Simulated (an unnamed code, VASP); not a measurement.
# The cost of calculations on C

The system is a periodic cell of composition C. A run at the PBE0 level (128 atoms, 1×1×1 shifted k mesh) finished in 48 s in the unnamed code, on one NVIDIA H100 GPU and 2 threads of an AMD EPYC 7R13 (Zen 3).

Cell: 128 atoms, space group Fd-3m, edges of 10.052 Å, angles of 60°, 5.61 Å³ per atom. Single points with forces, populations and analysis of states, computed with the unnamed code. Settings: plane waves to 420 eV with PAW; a 1×1×1 shifted k mesh; no spin polarisation; symmetry off. Each run used one NVIDIA H100 GPU and 2 threads of an AMD EPYC 7R13 (Zen 3).

| Method | Gap (eV) | Largest force (eV/Å) | Wall time |
| --- | --- | --- | --- |
| LDA | 4.79 | 0.062 | 12 s |
| PBE | 4.83 | 0.059 | 12 s |
| PBE0 | 6.88 | 0.065 | 48 s |

No ratio to PBE is drawn for PBE0, because of a GPU on a shared host. From PBE to PBE0 the gap goes from 4.83 to 6.88 eV.

The cell is the same as above. Single points with forces and stress, computed with VASP 6.6.1. Settings: plane waves to 520 eV with PAW (C); no spin polarisation.

| Method | k mesh | Gap (eV) | Pressure (GPa) | Hardware | Notes |
| --- | --- | --- | --- | --- | --- |
| PBEsol | 1×1×1 | 4.36 | 2.3 | 1 MPI rank, AMD EPYC 7R13 (Zen 3) |  |
| r²SCAN | 1×1×1 shifted | 5.04 | 4.2 | 4 MPI ranks, Intel Xeon Platinum 8259CL (Cascade Lake) | symmetry off; also fields on a grid |

The PBE0 run was launched with `dft run in.yaml --threads 2 --pin off --max-ram 19000MiB --runs-dir r --events-out ev --progress --plain --backend cuda --devices 0, --max-vram 18GiB`.

Each time is the wall time of a single run on a shared host, where other jobs can slow it. Other jobs may have used the GPU too. The unnamed code was a development build of December 2026, and later builds may differ in speed. Gaps are read on the k mesh, which can miss the band edges. The 1×1×1 mesh is coarse, and a denser one would cost more. Results belong to these settings; their convergence is not shown here.
